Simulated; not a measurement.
# How long does PBE0 take for CoCl2?

CoCl2 has 3 atoms, and is taken here with a charge of +1 and with spin multiplicity 3, which need not be its ground state. A run at the PBE0-D4/def2-TZVP level (119 basis functions) took 40 s, on 4 threads of an Arm Neoverse V1. Every run below took under a minute.

Neighbour distances: Co–Cl 2.08 Å. Single points, computed with an electronic-structure code. Settings: def2-TZVP (119 functions); unrestricted; no search from other starts. Each one ran with 4 threads of an Arm Neoverse V1.

| Method | Energy (hartree) | Wall time | Notes |
| --- | --- | --- | --- |
| PBE-D4 | −2302.31936 | 13 s | started from an earlier run |
| r²SCAN-D4 | −2302.84795 | 46 s | started from an earlier run |
| PBE0-D4 | −2302.37357 | 40 s |  |

No ratio to PBE-D4 is drawn for r²SCAN-D4 or PBE0-D4, because of different settings or a start from an earlier run. ⟨S²⟩ of the unrestricted determinant reaches 3.02, against 2.00 for a pure spin state.

The PBE0-D4 run was launched with `dft run in.yaml --threads 4 --pin off --events-out ev --progress --plain --max-ram 3916MiB`.

Each time is the wall time of a single run on a shared host, where other jobs can slow it. The program was a development build of December 2026, and later builds may differ in speed. Results belong to these settings; their convergence is not shown here.
